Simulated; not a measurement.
# How long does r²SCAN take for CH3LiSi3?

CH3LiSi3 has 8 atoms, and is taken here as neutral and with spin multiplicity 1. A run at the r²SCAN-D4/def2-SVP level (92 basis functions) finished in 3.9 s, on 1 thread of an Arm Neoverse V2. Every run below took under ten seconds.

Neighbour distances include: Si–Si 2.29 Å, Si–C 1.78 to 1.79 Å, Li–Si 2.61 Å, Si–H 1.50 Å. No bond of normal length joins CH2LiSi3 and H, which come within 2.16 Å. Single points, computed with an electronic-structure code. Hardware for each run: 1 thread of an Arm Neoverse V2.
- r²SCAN-D4 (def2-SVP, 92 functions; no search from other starts): 3.9 s; energy −915.25264 hartree
- HF (STO-3G, 40 functions): 0.42 s; energy −902.91929 hartree

No cost ratio is given, since the runs differ in settings.

The r²SCAN-D4/def2-SVP run was launched with `dft run input.yaml --threads 1 --pin off --max-ram 2610MiB --events-out events.jsonl --progress --plain --runs-dir runs`.

Times are wall-clock times, each measured once on a host shared with other jobs, which makes it rough. The times of the program are those of a development build of December 2026. Unless noted, its times include a search for a lower state from other starts. The results hold for the settings shown, and need not be converged.
